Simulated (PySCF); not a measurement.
# Timings for C5H5NO: PBE, HSE06 and more

C5H5NO (SMILES O=C1C=NC=CC1) has 12 atoms, and is taken here as neutral and with spin multiplicity 1. A run at the HSE06/def2-TZVP level (247 basis functions) took 65 s in PySCF, on 1 thread of an Intel Xeon Platinum 8259CL (Cascade Lake). Every run below took under five minutes.

Neighbour distances: C–O 1.21 Å, C–N 1.28 to 1.40 Å, C–C 1.34 to 1.51 Å, C–H 1.09 to 1.11 Å. Single points, run with PySCF 2.14.0 (with in-house routines). Settings: def2-TZVP (247 functions); density fitting. Each run used 1 thread of an Intel Xeon Platinum 8259CL (Cascade Lake).

| Method | Energy (hartree) | HOMO–LUMO gap (eV) | Dipole (D) | Wall time |
| --- | --- | --- | --- | --- |
| BP86-D3(BJ) | −323.61337 | 1.99 | 2.95 | 71 s |
| PBE-D3(BJ) | −323.21904 | 1.96 | 2.94 | 68 s |
| B97-2 | −323.47627 | 4.11 | 2.92 | 31 s |
| HSE06 | −323.24726 | 3.66 | 2.95 | 65 s |
| PBE0-D3(BJ) | −323.22801 | 4.44 | 2.94 | 33 s |

On like hardware and at like settings, PBE0-D3(BJ) took about 0.48 times as long as PBE-D3(BJ). A ratio under one can come from fewer iterations or a quieter host.

Each time is the wall time of a single run on a shared host, where other jobs can slow it. Results belong to these settings; their convergence is not shown here.
